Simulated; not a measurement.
# What PBE and B3LYP cost for C2H6AlNSi

C2H6AlNSi (SMILES [CH3][Al]1[N]=C[SiH2]1) has 11 atoms, and is taken here as neutral and with spin multiplicity 1. A geometry optimisation at the B3LYP-D4/6-31G* level (95 basis functions) took 31 s, on 2 threads of an Intel Xeon Platinum 8488C (Sapphire Rapids). Every run below took under a minute.

Neighbour distances at the start include: Al–Si 2.08 Å, Al–N 1.89 Å, Si–C 1.91 Å, Al–C 1.94 Å. Geometry optimisations, computed with an electronic-structure code.
- PBE-D4 (def2-SVP, 108 functions): 13 s on 4 threads of an Arm Neoverse V1; energy −665.74581 hartree, dipole 1.83 D
- B3LYP-D4 (6-31G*, 95 functions): 31 s on 2 threads of an Intel Xeon Platinum 8488C (Sapphire Rapids); energy −666.49044 hartree, dipole 1.91 D

No ratio is drawn from the two times, since the runs differ in hardware and settings.

The B3LYP-D4/6-31G* run was launched with `dft run input.yaml --threads 2 --pin off --max-ram 3072MiB --backend cpu --events-out ev --progress --plain --runs-dir out`.

Times are wall-clock times, each measured once on a host shared with other jobs, which makes it rough. The times of the program are those of a development build of December 2026. Unless noted, its times include a search for a lower state from other starts. Results belong to these settings; their convergence is not shown here.
